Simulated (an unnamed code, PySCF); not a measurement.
# BSiN2H7 at 5 levels of theory: results, times and hardware

BSiN2H7 (SMILES BN[SiH2]N) has 11 atoms, and is taken here as neutral and with spin multiplicity 1. An NMR calculation at the B3LYP/pcSseg-2 level (249 basis functions) took 17 s in PySCF, on 1 thread of an Arm Neoverse V2.

Neighbour distances include: Si–N 1.72 to 1.76 Å, B–N 1.40 Å, Si–H 1.49 Å, N–H 1.01 to 1.02 Å. NMR calculations, run with PySCF 2.14.0 (with in-house routines). Settings: pcSseg-2 (249 functions); density fitting.

| Method | Mean H shielding (ppm) | HOMO–LUMO gap (eV) | Wall time | Hardware |
| --- | --- | --- | --- | --- |
| BP86 | 27.30 | 5.31 | 26 s | 1 thread, Arm Neoverse V2 |
| PBE | 27.22 | 5.25 | 26 s | 1 thread, Arm Neoverse V2 |
| B3LYP | 27.61 | 7.12 | 17 s | 1 thread, Arm Neoverse V2 |
| PBE0 | 27.39 | 7.59 | 37 s | 1 thread, Arm Neoverse V1 |

On like hardware and at like settings, B3LYP took about 0.66 times as long as PBE. A ratio under one can come from fewer iterations or a quieter host. No ratio to PBE is drawn for PBE0, since the runs differ in hardware.

Another geometry was used too. Neighbour distances include: Si–N 1.72 to 1.75 Å, B–N 1.39 Å, Si–H 1.46 to 1.47 Å, N–H 1.01 Å. Single point, run with the unnamed code. Settings: def2-SVP (95 functions); no search from other starts; r²SCAN-D4 on 2 threads of an Arm Neoverse V2. Result: energy −427.82050 hartree, HOMO–LUMO gap 5.64 eV.

The r²SCAN-D4/def2-SVP run was launched with `dft run input.yaml --threads 2 --pin off --max-ram 4350MiB --events-out events.jsonl --progress --plain --runs-dir runs`.

Each time is the wall time of a single run on a host shared with other jobs, which makes it rough. The results hold for the settings shown, and need not be converged.
